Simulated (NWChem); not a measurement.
# The cost of calculations on CH6Si2

CH6Si2 (SMILES [SiH3][C][SiH3]) has 9 atoms, and is taken here as neutral and with spin multiplicity 3, which need not be its ground state. A run at the B3LYP/6-31G* level (65 basis functions) finished in 31 s in NWChem, on 1 thread of an Intel Xeon 6975P-C (Granite Rapids). Every run below took under a minute.

Neighbour distances: Si–C 1.83 Å, Si–H 1.47 Å. Single points with forces, run with NWChem 7.3.0. Settings: unrestricted. Each run used 1 thread of an Intel Xeon 6975P-C (Granite Rapids).
- HF (3-21G, 47 functions): 2.1 s; energy −615.83367 hartree
- B3LYP (6-31G*, 65 functions; Cartesian functions): 31 s; energy −620.57837 hartree, dipole 0.01 D

No cost ratio is given, since the runs differ in settings.

The B3LYP/6-31G* run was launched with `python run.py`.

Each time is the wall time of a single run on a host shared with other jobs, which makes it rough. Results belong to these settings; their convergence is not shown here.
